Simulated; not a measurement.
# Timings for Al2NH3F: HF and r²SCAN

Al2NH3F (SMILES [F][AlH][NH][AlH+]) has 7 atoms, and is taken here with a charge of +1 and with spin multiplicity 1. A run at the r²SCAN-D4/def2-SVP level (79 basis functions) needed 4.5 s, on 1 thread of an AMD EPYC (Zen 3).

Neighbour distances: Al–F 1.63 Å, Al–N 1.76 to 1.89 Å, Al–H 1.50 to 1.52 Å, N–H 1.03 Å. Single points, computed with an electronic-structure code. Hardware for each run: 1 thread of an AMD EPYC (Zen 3).

| Method | Basis | Energy (hartree) | HOMO–LUMO gap (eV) | Wall time | Notes |
| --- | --- | --- | --- | --- | --- |
| r²SCAN-D4 | def2-SVP (79 functions) | −640.69355 | 4.98 | 4.5 s | no search from other starts |
| HF | STO-3G (31 functions) | −631.50629 | – | 0.49 s |  |

No ratio is drawn from the two times, since the runs differ in settings.

The r²SCAN-D4/def2-SVP run was launched with `dft run input.yaml --threads 1 --pin off --max-ram 2610MiB --events-out events.jsonl --progress --plain --runs-dir runs`.

Each time is the wall time of a single run on a shared host, where other jobs can slow it. The program was a development build of December 2026, and later builds may differ in speed. Unless noted, its times include a search for a lower state from other starts. The results hold for the settings shown, and need not be converged.
